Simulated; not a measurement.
Timings for Ag2F2: PBE, CCSD(T) and more

Ag2F2 has 4 atoms, and is taken here as neutral and with spin multiplicity 1. A run at the CCSD(T)/def2-TZVPP level (174 basis functions) took 2.6 min, on 4 threads of an Arm Neoverse V1, building on an earlier run.

Neighbour distances: Ag–Ag 2.90 Å, Ag–F 2.20 Å. Single points, run with an electronic-structure code. Settings: no search from other starts. Each one ran with 4 threads of an Arm Neoverse V1.

Method     Basis                       Energy (hartree)  Correlation energy (hartree)  HOMO–LUMO gap (eV)  Wall time  Notes
PBE-D4     def2-TZVP (142 functions)   −493.62508        –                             2.15                1.1 s      core potential; started from an earlier run
r²SCAN-D4  def2-TZVP (142 functions)   −493.80457        –                             2.63                2.3 s      core potential; started from an earlier run
HF         STO-3G (64 functions)       −10489.11635      –                             9.36                0.70 s
B3LYP-D4   def2-TZVP (142 functions)   −493.89858        –                             4.08                1.4 s      core potential; started from an earlier run
HSE06-D4   def2-TZVP (142 functions)   −493.57357        –                             3.92                1.5 s      core potential; started from an earlier run
PBE0-D4    def2-TZVP (142 functions)   −493.58385        –                             4.70                1.4 s      core potential; started from an earlier run
PBE-QIDH   def2-TZVP (142 functions)   −493.31339        –                             –                   2.7 s      2 frozen orbitals; core potential; started from an earlier run
MP2        def2-TZVP (142 functions)   −492.69807        −1.45569                      –                   1.1 s      2 frozen orbitals; core potential; started from an earlier run
RPA@PBE    def2-TZVP (142 functions)   −493.14710        −1.99454                      –                   2.7 s      2 frozen orbitals; core potential; started from an earlier run
CCSD(T)    def2-TZVPP (174 functions)  −493.06968        −1.82477                      –                   2.6 min    2 frozen orbitals; core potential; started from an earlier run

No ratio to PBE-D4/def2-TZVP is drawn for the higher levels, because of different settings or a start from an earlier run.

The CCSD(T)/def2-TZVPP run was launched with:
    dft run in.yaml --threads 4 --pin off --events-out ev --progress --plain --max-ram 3916MiB

Each time is the wall time of a single run on a shared host, where other jobs can slow it. The times of the program are those of a development build of December 2026. The results hold for the settings shown, and need not be converged.
